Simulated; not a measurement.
# How long does CCSD(T) take for C5H7FO?

C5H7FO (SMILES CC1=C(O)CC1F) has 14 atoms, and is taken here as neutral and with spin multiplicity 1. A run at the CCSD(T)/def2-SVP level (133 basis functions) finished in 68 s, on 2 threads of an Intel Xeon at 2.5 GHz (Skylake/Cascade Lake). Every run below took under five minutes.

Neighbour distances include: C–F 1.39 Å, C–O 1.34 Å, C–C 1.35 to 1.56 Å, O–H 0.97 Å. Single points, run with an electronic-structure code. Hardware for each run: 2 threads of an Intel Xeon at 2.5 GHz (Skylake/Cascade Lake).
- MP2 (def2-TZVPP, 315 functions; 7 frozen orbitals): 30 s; energy −369.11532 hartree, correlation energy −1.30368 hartree
- CCSD(T) (def2-SVP, 133 functions; 7 frozen orbitals): 68 s; energy −368.50675 hartree, correlation energy −1.12668 hartree

No ratio is drawn from the two times, since the runs differ in settings.

Another geometry was used too. Neighbour distances include: C–F 1.38 Å, C–O 1.35 Å, C–C 1.34 to 1.55 Å, O–H 0.96 Å. Single point, run with an electronic-structure code. Settings: def2-SVP (133 functions); no search from other starts. r²SCAN-D4 took 5.4 s on 2 threads of an Intel Xeon at 2.5 GHz (Skylake/Cascade Lake). Result: energy −369.28596 hartree, HOMO–LUMO gap 5.75 eV.

The CCSD(T)/def2-SVP run was launched with `dft run input.yaml --threads 2 --pin off --max-ram 5220MiB --events-out events.jsonl --progress --plain --runs-dir runs`.

Each time is the wall time of a single run on a host shared with other jobs, which makes it rough. The program was a development build of December 2026, and later builds may differ in speed. Unless noted, its times include a search for a lower state from other starts. The results hold for the settings shown, and need not be converged.
